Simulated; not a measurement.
# What PBEsol and B2PLYP cost for C2H7GeIn

C2H7GeIn has 11 atoms, and is taken here with a charge of +1 and with spin multiplicity 2. A run at the B2PLYP/def2-TZVPP level (258 basis functions) needed 2.1 min, on 2 threads of an Arm Neoverse V1.

Neighbour distances include: In–Ge 2.61 Å, Ge–C 1.95 Å, C–C 1.33 Å, In–H 1.73 Å. Single points with forces, run with an electronic-structure code. Settings: core potential. Each run used 2 threads of an Arm Neoverse V1.
- PBEsol-D4 (def2-TZVPD, 247 functions; unrestricted): 41 s; energy −2344.70009 hartree
- revPBE0-D4 (def2-TZVPD, 247 functions; restricted open-shell): 51 s; energy −2347.08873 hartree
- B2PLYP (def2-TZVPP, 258 functions; 15 frozen orbitals; unrestricted): 2.1 min; energy −2346.54497 hartree

No ratio to PBEsol-D4/def2-TZVPD is drawn for revPBE0-D4/def2-TZVPD or B2PLYP/def2-TZVPP, since the runs differ in settings.

The B2PLYP/def2-TZVPP run was launched with `dft run in.yaml --threads 2 --pin off --events-out ev --progress --plain --max-ram 4352MiB`.

Each time is the wall time of a single run on a host shared with other jobs, which makes it rough. The times of the program are those of a development build of December 2026. Unless noted, its times include a search for a lower state from other starts. Results belong to these settings; their convergence is not shown here.
